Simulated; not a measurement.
# CsZnSbO3 at 2 levels of theory: results, times and hardware

The system is a periodic cell of composition CsZnSbO3. A run at the r²SCAN level (6 atoms, 6×6×6 k mesh) needed 64 s, on 1 thread of an Arm Neoverse V2.

Cell: 6 atoms, edges of 5.407, 5.407 and 5.418 Å, angles of 109.1°, 109.1° and 71°, 22.86 Å³ per atom. Single points with forces and stress, run with an electronic-structure code. Settings: a 6×6×6 k mesh; no spin polarisation. Each run used 1 thread of an Arm Neoverse V2.
- PBE (plane waves to 420 eV with PAW; also bands on a path, DOS, Bader charges, populations and fields on a grid): 3.7 min; gap 1.93 eV, pressure 0.0 GPa, largest force 0.007 eV/Å
- r²SCAN (plane waves to 500 eV with PAW): 64 s; gap 2.44 eV, pressure −2.6 GPa, largest force 0.663 eV/Å

No cost ratio is given, since the runs differ in settings.

The r²SCAN run was launched with `dft run input.yaml --threads 1 --pin off --max-ram 2560MiB --backend cpu --events-out ev --progress --plain --runs-dir out`.

Times are wall-clock times, each measured once on a shared host, where other jobs can slow it. The times of the program are those of a development build of December 2026. Gaps are read on the k mesh, which can miss the band edges. Results belong to these settings; their convergence is not shown here.
